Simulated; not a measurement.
# Zn2O: results and run times by method

Zn2O has 3 atoms, and is taken here with a charge of −1 and with spin multiplicity 2. A run at the CCSD(T)/def2-TZVPD level (142 basis functions) took 32 s, on 4 threads of an Arm Neoverse V1, building on an earlier run. Every run below took under a minute.

Neighbour distances: Zn–O 1.81 Å. Single points, computed with an electronic-structure code. Settings: def2-TZVPD (142 functions); unrestricted. Each run used 4 threads of an Arm Neoverse V1.
- PBE-D4 (no search from other starts; started from an earlier run): 2.5 s; energy −3633.48145 hartree
- r²SCAN-D4 (no search from other starts; started from an earlier run): 6.5 s; energy −3634.01571 hartree
- PBE0-D4: 4.1 s; energy −3633.49657 hartree
- CCSD(T) (19 frozen orbitals; no search from other starts; started from an earlier run): 32 s; energy −3631.54201 hartree, correlation energy −1.05249 hartree

No ratio to PBE-D4 is drawn for r²SCAN-D4, PBE0-D4 or CCSD(T), because of different settings or a start from an earlier run. The highest filled level lies above zero in at least one run, where the extra charge is then held only by the finite basis.

The CCSD(T) run was launched with `dft run in.yaml --threads 4 --pin off --events-out ev --progress --plain --max-ram 3916MiB`.

Each time is the wall time of a single run on a host shared with other jobs, which makes it rough. The times of the program are those of a development build of December 2026. Unless noted, its times include a search for a lower state from other starts. The results hold for the settings shown, and need not be converged.
